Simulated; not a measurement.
# SiH3SO at 2 levels of theory: results, times and hardware

SiH3SO has 6 atoms, and is taken here as neutral and with spin multiplicity 2. A geometry optimisation at the PBE0-D4/def2-TZVP level (123 basis functions) needed 3.2 min, on 2 threads of an Intel Xeon Platinum 8259CL (Cascade Lake).

Neighbour distances at the start: S–O 1.83 Å, Si–O 1.87 Å, Si–H 1.51 to 1.52 Å, O–H 0.98 Å. Geometry optimisation, computed with an electronic-structure code. Settings: def2-TZVP (123 functions); unrestricted. PBE0-D4 took 3.2 min on 2 threads of an Intel Xeon Platinum 8259CL (Cascade Lake). Result: energy −764.45807 hartree, dipole 1.12 D.

Neighbour distances at the start: S–O 1.66 Å, Si–O 1.67 Å, Si–H 1.49 Å, O–H 0.97 Å. Geometry optimisation, run with an electronic-structure code. Settings: def2-SVP (65 functions); unrestricted. PBE-D4 took 60 s on 2 threads of an Intel Xeon Platinum 8259CL (Cascade Lake). Result: energy −763.93048 hartree, dipole 2.22 D.

The PBE0-D4/def2-TZVP run was launched with `dft run in.yaml --threads 2 --pin off --events-out ev --progress --plain --max-ram 4352MiB`.

Each time is the wall time of a single run on a shared host, where other jobs can slow it. The times of the program are those of a development build of December 2026. Unless noted, its times include a search for a lower state from other starts. The results hold for the settings shown, and need not be converged.
